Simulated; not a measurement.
# Timings for Cr3O4: PBE, RPA@PBE and more

Cr3O4 has 7 atoms, and is taken here with a charge of +1 and with spin multiplicity 2. A run at the RPA@PBE/def2-TZVP level (259 basis functions) finished in 23 s, on 4 threads of an Arm Neoverse V1, building on an earlier run. Every run below took under five minutes.

Neighbour distances: Cr–Cr 2.78 to 2.81 Å, Cr–O 1.65 to 1.96 Å, O–O 1.46 Å. Single points, computed with an electronic-structure code. Settings: unrestricted; no search from other starts. Each one ran with 4 threads of an Arm Neoverse V1.

| Method | Basis | Energy (hartree) | Correlation energy (hartree) | Wall time | Notes |
| --- | --- | --- | --- | --- | --- |
| BLYP-D4 | def2-TZVP (259 functions) | −3434.44729 | – | 14 s | started from an earlier run |
| PBE-D4 | def2-TZVP (259 functions) | −3433.34710 | – | 12 s | started from an earlier run; also forces |
| r²SCAN-D4 | def2-TZVP (259 functions) | −3434.09654 | – | 26 s | started from an earlier run |
| HF | STO-3G (74 functions) | −3392.35648 | – | 10 s |  |
| B3LYP-D4 | def2-TZVP (259 functions) | −3434.33073 | – | 97 s | started from an earlier run |
| PBE0-D4 | def2-TZVP (259 functions) | −3433.30477 | – | 44 s | started from an earlier run |
| PBE-QIDH | def2-TZVP (259 functions) | −3432.77406 | – | 61 s | 19 frozen orbitals; started from an earlier run |
| MP2 | def2-TZVP (259 functions) | −3431.35680 | −2.10109 | 48 s | 19 frozen orbitals; started from an earlier run |
| RPA@PBE | def2-TZVP (259 functions) | −3432.24525 | −3.38715 | 23 s | 19 frozen orbitals; started from an earlier run |

No ratio to PBE-D4/def2-TZVP is drawn for the higher levels, since the runs differ in settings. ⟨S²⟩ of the unrestricted determinant reaches 5.56, against 0.75 for a pure spin state.

The RPA@PBE/def2-TZVP run was launched with `dft run in.yaml --threads 4 --pin off --events-out ev --progress --plain --max-ram 4787MiB`.

Each time is the wall time of a single run on a host shared with other jobs, which makes it rough. The program was a development build of December 2026, and later builds may differ in speed. Results belong to these settings; their convergence is not shown here.
